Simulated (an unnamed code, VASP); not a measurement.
Timings for Ca: PBE, HSE06 and more

The system is a periodic cell of composition Ca. A relaxation of cell and atoms at the HSE06 level (1 atom, 6×6×6 k mesh) needed 79 s in the unnamed code, on 1 thread of an AMD EPYC 9R45 (Zen 5).

Starting cell: 1 atom, edges of 3.814 Å, angles of 109.4°, 109.4° and 109.7°, 42.72 Å³ per atom. Relaxations of cell and atoms, computed with the unnamed code. Settings: no spin polarisation.

Method  Basis                      k mesh    Relaxed volume (Å³/atom)  Gap (eV)  Wall time  Hardware                                         Notes
PBE     PAW, 420 eV                12×12×12  42.13                     none      5.6 s      2 threads, Arm Neoverse V2
r²SCAN  PAW, 500 eV                9×9×9     43.33                     none      6.5 s      2 threads, Intel Xeon Platinum 8375C (Ice Lake)
HSE06   PAW (another set), 520 eV  6×6×6     44.41                     none      79 s       1 thread, AMD EPYC 9R45 (Zen 5)                  also fields on a grid

No ratio to PBE is drawn for r²SCAN or HSE06, since the runs differ in hardware and settings.

The cell is the same as at the start above. Single points, run with VASP 6.6.1. Settings: a 6×6×6 k mesh; no spin polarisation.

Method   Basis                Gap (eV)  Pressure (GPa)  Hardware                                                 Notes
PBE      PAW (Ca_sv), 520 eV  none      −0.2            1 MPI rank, Intel Xeon Platinum 8259CL (Cascade Lake)    also fields on a grid
r²SCAN   PAW (Ca_sv), 520 eV  none      0.4             1 MPI rank, Intel Xeon Platinum 8488C (Sapphire Rapids)
r²SCANh  PAW (Ca_sv), 440 eV  none      0.7             1 MPI rank, AMD EPYC 7R43 (Zen 3)

The HSE06 run was launched with:
    dft run input.yaml --threads 1 --pin off --max-ram 2560MiB --backend cpu --events-out ev --progress --plain --runs-dir out

Times are wall-clock times, each measured once on a shared host, where other jobs can slow it. The unnamed code was a development build of December 2026, and later builds may differ in speed. The results hold for the settings shown, and need not be converged.
